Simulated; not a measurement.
# How long does PBE0 take for Si2H3S?

Si2H3S (SMILES [SiH2+][SiH]=S) has 6 atoms, and is taken here with a charge of +1 and with spin multiplicity 1. A geometry optimisation at the PBE0-D4/def2-TZVP level (129 basis functions) took 54 s, on 2 threads of an Arm Neoverse V1.

Neighbour distances: Si–S 1.98 Å, Si–Si 2.36 Å, Si–H 1.46 to 1.47 Å. Single points, run with an electronic-structure code. Each run used 1 thread of an Intel Xeon at 2.5 GHz (Skylake/Cascade Lake).

| Method | Basis | Energy (hartree) | Wall time | Notes |
| --- | --- | --- | --- | --- |
| r²SCAN-D4 | def2-SVP (69 functions) | −978.24804 | 2.8 s | no search from other starts |
| HF | STO-3G (30 functions) | −965.86799 | 0.43 s |  |

No ratio is drawn from the two times, since the runs differ in settings.

Neighbour distances at the start: Si–S 1.98 Å, Si–Si 2.37 Å, Si–H 1.46 to 1.47 Å. Geometry optimisation, computed with an electronic-structure code. Settings: def2-TZVP (129 functions). PBE0-D4 took 54 s on 2 threads of an Arm Neoverse V1. Result: energy −978.34568 hartree.

The PBE0-D4/def2-TZVP run was launched with `dft run in.yaml --threads 2 --pin off --events-out ev --progress --plain --max-ram 4352MiB`.

Times are wall-clock times, each measured once on a host shared with other jobs, which makes it rough. The program was a development build of December 2026, and later builds may differ in speed. Unless noted, its times include a search for a lower state from other starts. Results belong to these settings; their convergence is not shown here.
